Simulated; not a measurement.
The cost of calculations on C2H4Cl

C2H4Cl has 7 atoms, and is taken here with a charge of −1 and with spin multiplicity 1. A run at the CCSD(T)/def2-TZVPPD level (193 basis functions) finished in 68 s, on 2 threads of an Arm Neoverse V2.

Neighbour distances: C–Cl 1.55 to 2.18 Å, C–H 1.09 Å. No bond of normal length joins C2H3Cl and H, which come within 2.14 Å. Single points, computed with an electronic-structure code. Settings: def2-TZVPPD (193 functions). Each run used 2 threads of an Arm Neoverse V2.

Method     Energy (hartree)  Correlation energy (hartree)  HOMO–LUMO gap (eV)  Wall time  Notes
PBE-D4     −538.29655        –                             –                   2.2 s
r²SCAN-D4  −538.49425        –                             –                   4.1 s
B3LYP-D4   −538.60128        –                             –                   2.6 s
PBE0-D4    −538.31132        –                             2.88                2.5 s
ωB97M-V    −538.47531        –                             –                   9.5 s
CCSD(T)    −537.90235        −0.68252                      –                   68 s       7 frozen orbitals

At the same numerical settings on the same kind of machine, r²SCAN-D4 took about 1.9 times as long as PBE-D4, ωB97M-V about 4.4 times and CCSD(T) about 31 times. The T1 diagnostic reaches 0.063, so coupled cluster is less dependable here than usual.

The CCSD(T) run was launched with:
    dft run in.yaml --threads 2 --pin off --events-out ev --progress --plain --max-ram 4352MiB

Times are wall-clock times, each measured once on a shared host, where other jobs can slow it. The times of the program are those of a development build of December 2026. Unless noted, its times include a search for a lower state from other starts. The results hold for the settings shown, and need not be converged.
